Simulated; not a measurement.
# Timings for Pb33S31: PBEsol and HSE06

The system is a supercell of composition Pb33S31 with a charge of −2 per cell. A run at the HSE06 level (64 atoms, 1×1×1 shifted k mesh) took 31 s, on one NVIDIA GB200 GPU and 8 threads of an Arm Neoverse V2. Every run below took under a minute.

Cell: 64 atoms, edges of 11.800 Å, angles of 90°, 25.67 Å³ per atom. Single point with forces, populations and analysis of states, run with an electronic-structure code. Settings: plane waves to 420 eV with PAW; a 1×1×1 shifted k mesh; no spin polarisation; symmetry off. HSE06 took 31 s on one NVIDIA GB200 GPU and 8 threads of an Arm Neoverse V2. Result: largest force 0.131 eV/Å.

At one k point in this cell, the results of HSE06 may be off.

Starting cell: 64 atoms, edges of 11.800 Å, angles of 90°, 25.67 Å³ per atom. Its atoms' positions may differ from those above. Relaxation of the atoms, run with an electronic-structure code. Further output: populations. Settings: plane waves to 420 eV with PAW; a 1×1×1 shifted k mesh; no spin polarisation; symmetry off. PBEsol took 4.5 s on one NVIDIA GB200 GPU and 8 threads of an Arm Neoverse V2. Result: gap 0.64 eV.

The HSE06 run was launched with `dft run in.yaml --threads 8 --pin off --max-ram 118750MiB --runs-dir r --events-out ev --progress --plain --backend cuda --devices 0, --max-vram 170GiB`.

Each time is the wall time of a single run on a host shared with other jobs, which makes it rough. Other jobs may have used the GPU too. The program was a development build of December 2026, and later builds may differ in speed. Gaps lie between the cell's highest filled and lowest empty level on the k mesh. The results hold for the settings shown, and need not be converged.
